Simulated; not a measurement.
# Timings for CH5BN2: PBE, CCSD(T) and more

CH5BN2 has 9 atoms, and is taken here with a charge of −1 and with spin multiplicity 2. A run at the CCSD(T)/def2-SVP level (81 basis functions) needed 26 s, on 1 thread of an Arm Neoverse V1. Every run below took under a minute.

Neighbour distances include: C–N 1.46 Å, B–N 1.56 to 1.57 Å, N–H 1.02 Å, C–H 1.13 Å. Single points, run with an electronic-structure code. Settings: def2-SVP (81 functions); unrestricted. Hardware for each run: 1 thread of an Arm Neoverse V1.

| Method | Energy (hartree) | Correlation energy (hartree) | Wall time | Notes |
| --- | --- | --- | --- | --- |
| PBE | −175.05147 | – | 3.9 s |  |
| r²SCAN | −175.17345 | – | 7.2 s |  |
| HF | −174.14808 | – | 1.2 s |  |
| B3LYP | −175.28059 | – | 3.9 s |  |
| ωB97M-V | −175.19212 | – | 18 s |  |
| MP2 | −174.71062 | −0.56254 | 1.3 s | 4 frozen orbitals |
| CCSD(T) | −174.76756 | −0.61949 | 26 s | 4 frozen orbitals |

No ratio to PBE is drawn for the higher levels, because of different settings or searches for a lower state. MP2 gives 91 % of the correlation energy of CCSD(T).

The CCSD(T) run was launched with `dft run input.yaml --threads 1 --pin off --max-ram 3480MiB --events-out events.jsonl --progress --plain --runs-dir runs`.

Each time is the wall time of a single run on a host shared with other jobs, which makes it rough. The program was a development build of December 2026, and later builds may differ in speed. Unless noted, its times include a search for a lower state from other starts. The results hold for the settings shown, and need not be converged.
